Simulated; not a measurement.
# C2H9AlSn: results and run times by method

C2H9AlSn (SMILES [CH3][Al]([CH3])[SnH3]) has 13 atoms, and is taken here as neutral and with spin multiplicity 1. A run at the CCSD(T)/def2-TZVPP level (280 basis functions) finished in 4.9 min, on 4 threads of an Arm Neoverse V1. Every run below took under ten minutes.

Neighbour distances: Al–Sn 2.67 Å, Al–C 1.95 Å, Sn–H 1.71 to 1.72 Å, C–H 1.09 to 1.10 Å. Single points, computed with an electronic-structure code. Settings: core potential. Each one ran with 4 threads of an Arm Neoverse V1.

| Method | Basis | Energy (hartree) | Correlation energy (hartree) | HOMO–LUMO gap (eV) | Dipole (D) | Wall time | Notes |
| --- | --- | --- | --- | --- | --- | --- | --- |
| PBE-D4 | def2-TZVPP (280 functions) | −538.13312 | – | 3.70 | 2.08 | 3.0 s | also forces |
| r²SCAN-D4 | def2-TZVPP (280 functions) | −538.39546 | – | 4.16 | 2.10 | 6.0 s | also forces |
| PBE0-D4 | def2-TZVPP (280 functions) | −538.18754 | – | 5.44 | – | 3.5 s |  |
| ωB97M-V | def2-TZVPP (280 functions) | −538.26105 | – | 9.00 | 2.12 | 14 s | also forces |
| ωB97X-V | def2-TZVPP (280 functions) | −538.31263 | – | 9.46 | – | 10 s |  |
| B2PLYP | def2-TZVPP (280 functions) | −537.97999 | – | – | – | 7.0 s | 11 frozen orbitals |
| MP2 | def2-QZVPP (536 functions) | −537.31066 | −1.01930 | – | – | 28 s | 11 frozen orbitals |
| CCSD(T) | def2-TZVPP (280 functions) | −537.13205 | −0.85321 | – | – | 4.9 min | 11 frozen orbitals |

On like hardware and at like settings, r²SCAN-D4/def2-TZVPP took about 2.0 times as long as PBE-D4/def2-TZVPP, and ωB97M-V/def2-TZVPP about 4.7 times. No ratio to PBE-D4/def2-TZVPP is drawn for the other higher levels, since the runs differ in settings.

The CCSD(T)/def2-TZVPP run was launched with `dft run in.yaml --threads 4 --pin off --events-out ev --progress --plain --max-ram 10444MiB`.

Times are wall-clock times, each measured once on a host shared with other jobs, which makes it rough. The times of the program are those of a development build of December 2026. Unless noted, its times include a search for a lower state from other starts. The results hold for the settings shown, and need not be converged.
